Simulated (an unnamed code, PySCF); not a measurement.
# How long does CCSD(T) take for C3H9NO3Si?

C3H9NO3Si (SMILES CO[SiH](NC=O)OC) has 17 atoms, and is taken here as neutral and with spin multiplicity 1. A run at the CCSD(T)/def2-SVP level (161 basis functions) finished in 53 s in the unnamed code, on 4 threads of an Arm Neoverse V2.

Neighbour distances include: Si–O 1.61 Å, Si–N 1.76 Å, C–O 1.21 to 1.41 Å, C–N 1.34 Å. NMR calculations with field gradients, computed with PySCF 2.14.0 (with in-house routines). Settings: pcSseg-1 (188 functions); density fitting. Each run used 1 thread of an Arm Neoverse V1.
- LDA: mean C shielding 89.8 ppm, mean H shielding 26.32 ppm, HOMO–LUMO gap 5.19 eV
- PBE0: mean C shielding 95.1 ppm, mean H shielding 26.97 ppm, HOMO–LUMO gap 8.05 eV
- X3LYP: mean C shielding 89.9 ppm, mean H shielding 27.06 ppm, HOMO–LUMO gap 7.71 eV

Another geometry was used too. Neighbour distances include: Si–O 1.64 to 1.65 Å, Si–N 1.76 Å, C–O 1.21 to 1.41 Å, C–N 1.36 Å. Single points, computed with the unnamed code. Each run used 4 threads of an Arm Neoverse V2.
- MP2 (def2-TZVPP, 385 functions; 12 frozen orbitals): 10 s; energy −688.65129 hartree, correlation energy −1.52657 hartree
- CCSD(T) (def2-SVP, 161 functions; 12 frozen orbitals): 53 s; energy −687.84890 hartree, correlation energy −1.31227 hartree

No ratio is drawn from the two times, since the runs differ in settings.

Neighbour distances include: Si–O 1.61 Å, Si–N 1.76 Å, C–O 1.21 to 1.41 Å, C–N 1.34 Å. Single point, run with the unnamed code. Settings: def2-SVP (161 functions); no search from other starts. r²SCAN-D4 took 2.2 s on 4 threads of an Arm Neoverse V2. Result: energy −689.12271 hartree.

The CCSD(T)/def2-SVP run was launched with `dft run input.yaml --threads 4 --pin off --max-ram 7830MiB --events-out events.jsonl --progress --plain --runs-dir runs`.

Each time is the wall time of a single run on a host shared with other jobs, which makes it rough. The times of the unnamed code are those of a development build of December 2026. Unless noted, its times include a search for a lower state from other starts. The results hold for the settings shown, and need not be converged.
